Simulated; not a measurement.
# How long does HSE06 take for Be32Se31Cl?

The system is a supercell of composition Be32Se31Cl with a charge of +1 per cell. A run at the HSE06 level (64 atoms, 1×1×1 shifted k mesh) finished in 18 s, on one NVIDIA GB200 GPU and 8 threads of an Arm Neoverse V2. Every run below took under a minute.

Cell: 64 atoms, edges of 10.258 Å, angles of 90°, 16.86 Å³ per atom. Single point with forces, populations and analysis of states, computed with an electronic-structure code. Settings: plane waves to 420 eV with PAW; a 1×1×1 shifted k mesh; no spin polarisation; symmetry off. HSE06 took 18 s on one NVIDIA GB200 GPU and 8 threads of an Arm Neoverse V2. Result: gap 4.13 eV, largest force 0.077 eV/Å.

Starting cell: 64 atoms, edges of 10.258 Å, angles of 90°, 16.86 Å³ per atom. Its atoms' positions may differ from those above. Relaxation of the atoms, computed with an electronic-structure code. Further output: populations. Settings: plane waves to 420 eV with PAW; a 1×1×1 shifted k mesh; no spin polarisation; symmetry off. PBEsol took 3.4 s on one NVIDIA GB200 GPU and 8 threads of an Arm Neoverse V2. Result: gap 3.10 eV.

The HSE06 run was launched with `dft run in.yaml --threads 8 --pin off --max-ram 118750MiB --runs-dir r --events-out ev --progress --plain --backend cuda --devices 0, --max-vram 170GiB`.

Each time is the wall time of a single run on a shared host, where other jobs can slow it. Other jobs may have used the GPU too. The program was a development build of December 2026, and later builds may differ in speed. Gaps lie between the cell's highest filled and lowest empty level on the k mesh. Results belong to these settings; their convergence is not shown here.
